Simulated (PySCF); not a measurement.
What KT3 and PBE0 cost for C3ClF3O

C3ClF3O (SMILES O=C=C(Cl)C(F)(F)F) has 8 atoms, and is taken here as neutral and with spin multiplicity 1. An NMR calculation at the PBE0/pcSseg-1 level (143 basis functions) needed 14 s in PySCF, on 1 thread of an Arm Neoverse V1. Every run below took under a minute.

Neighbour distances: C–Cl 1.75 Å, C–F 1.34 Å, C–O 1.15 Å, C–C 1.31 to 1.50 Å. NMR calculations, computed with PySCF 2.14.0 (with in-house routines). Settings: pcSseg-1 (143 functions); density fitting. Each one ran with 1 thread of an Arm Neoverse V1.

Method  Mean C shielding (ppm)  HOMO–LUMO gap (eV)  Wall time  Notes
KT3     55.9                    2.65                16 s
PBE0    52.7                    4.88                14 s       also field gradients and a triplet excitation

No ratio is drawn from the two times, since the runs differ in settings.

Times are wall-clock times, each measured once on a host shared with other jobs, which makes it rough. Results belong to these settings; their convergence is not shown here.
